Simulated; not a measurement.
# Timings for C9H12O2: PBE and PBE0

C9H12O2 (SMILES C=COc1ccccc1.CO) has 23 atoms, and is taken here as neutral and with spin multiplicity 1. A geometry optimisation at the PBE0-D4/def2-TZVP level (413 basis functions) took 47 s, on 8 threads of an AMD EPYC 9R45 (Zen 5). Every run below took under a minute.

Neighbour distances at the start: C–O 1.37 to 1.41 Å, C–C 1.34 to 1.41 Å, O–H 0.98 Å, C–H 1.10 to 1.12 Å. No bond of normal length joins C8H8O and CH4O, which come within 1.93 Å. Geometry optimisation, run with an electronic-structure code. Settings: def2-TZVP (413 functions). PBE0-D4 took 47 s on 8 threads of an AMD EPYC 9R45 (Zen 5). Result: energy −500.20405 hartree, dipole 2.91 D.

Neighbour distances at the start: C–O 1.36 to 1.40 Å, C–C 1.32 to 1.39 Å, O–H 0.97 Å, C–H 1.07 to 1.10 Å. No bond of normal length joins C8H8O and CH4O, which come within 2.04 Å. Geometry optimisation, computed with an electronic-structure code. Settings: def2-SVP (214 functions). PBE-D4 took 15 s on 8 threads of an AMD EPYC 9R45 (Zen 5). Result: energy −499.61955 hartree, dipole 2.68 D.

The PBE0-D4/def2-TZVP run was launched with `dft run input.yaml --threads 8 --pin off --max-ram 22528MiB --backend cpu --events-out ev --progress --plain --runs-dir out`.

Times are wall-clock times, each measured once on a shared host, where other jobs can slow it. The program was a development build of December 2026, and later builds may differ in speed. Unless noted, its times include a search for a lower state from other starts. Results belong to these settings; their convergence is not shown here.
